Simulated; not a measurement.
# Timings for NbMo17S36: PBE, HSE06 and more

The system is a supercell of composition NbMo17S36 with a charge of −1 per cell. A run at the HSE06 level (54 atoms, 1×1×1 shifted k mesh) finished in 14 s, on one NVIDIA H100 GPU and 2 threads of an AMD EPYC 7R13 (Zen 3), building on an earlier run. Every run below took under a minute.

Cell: 54 atoms, edges of 9.367, 9.367 and 12.083 Å, angles of 90°, 90° and 120°, 17.00 Å³ per atom. Single points with forces, computed with an electronic-structure code. Settings: a 1×1×1 shifted k mesh; no spin polarisation. Each run used one NVIDIA H100 GPU and 2 threads of an AMD EPYC 7R13 (Zen 3).

| Method | Basis | Gap (eV) | Largest force (eV/Å) | Wall time | Notes |
| --- | --- | --- | --- | --- | --- |
| LDA | PAW (an earlier set), 420 eV | 1.42 | 0.394 | 3.5 s |  |
| PBE | PAW (an earlier set), 550 eV | 1.47 | 0.013 | 3.7 s |  |
| r²SCAN | PAW (an earlier set), 500 eV | 1.59 | 0.221 | 6.6 s |  |
| HSE06 | PAW (an earlier set), 420 eV | – | 0.574 | 14 s | started from an earlier run; also populations and analysis of states |

No ratio to PBE is drawn for r²SCAN or HSE06, since the runs differ in settings. At one k point in this cell, the results of HSE06 may be off.

Times are wall-clock times, each measured once on a host shared with other jobs, which makes it rough. Other jobs may have used the GPU too. The times of the program are those of a development build of December 2026. Gaps lie between the cell's highest filled and lowest empty level on the k mesh. The 1×1×1 mesh is coarse, and a denser one would cost more. The results hold for the settings shown, and need not be converged.
